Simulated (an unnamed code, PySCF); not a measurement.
# Timings for C3H10BNSi: r²SCAN, CCSD(T) and more

C3H10BNSi (SMILES CB1C[SiH2]CN1) has 16 atoms, and is taken here as neutral and with spin multiplicity 1. A run at the CCSD(T)/def2-SVP level (138 basis functions) took 17 s in the unnamed code, on 4 threads of an Arm Neoverse V1.

Neighbour distances include: Si–C 1.89 to 1.93 Å, C–N 1.47 Å, B–N 1.41 Å, B–C 1.58 to 1.60 Å. Single points, run with the unnamed code. Each one ran with 4 threads of an Arm Neoverse V1.

| Method | Basis | Energy (hartree) | Correlation energy (hartree) | Wall time | Notes |
| --- | --- | --- | --- | --- | --- |
| MP2 | def2-TZVPP (337 functions) | −488.58973 | −0.95020 | 6.9 s | 10 frozen orbitals |
| CCSD(T) | def2-SVP (138 functions) | −488.19288 | −0.87161 | 17 s | 10 frozen orbitals |

No cost ratio is given, since the runs differ in settings.

Another geometry was used too. Neighbour distances include: Si–C 1.90 to 1.92 Å, C–N 1.45 Å, B–N 1.38 Å, B–C 1.59 to 1.60 Å. NMR calculation with field gradients, computed with PySCF 2.14.0 (with in-house routines). Settings: pcSseg-1 (159 functions); density fitting; PBE0. Result: mean C shielding 174.1 ppm, mean H shielding 29.65 ppm, HOMO–LUMO gap 8.40 eV.

Neighbour distances include: Si–C 1.90 to 1.92 Å, C–N 1.45 Å, B–N 1.38 Å, B–C 1.59 to 1.60 Å. Single point, run with the unnamed code. Settings: def2-SVP (138 functions); no search from other starts. r²SCAN-D4 took 1.7 s on 4 threads of an Arm Neoverse V1. Result: energy −489.10770 hartree.

The CCSD(T)/def2-SVP run was launched with `dft run input.yaml --threads 4 --pin off --max-ram 7830MiB --events-out events.jsonl --progress --plain --runs-dir runs`.

Each time is the wall time of a single run on a host shared with other jobs, which makes it rough. The times of the unnamed code are those of a development build of December 2026. Unless noted, its times include a search for a lower state from other starts. Results belong to these settings; their convergence is not shown here.
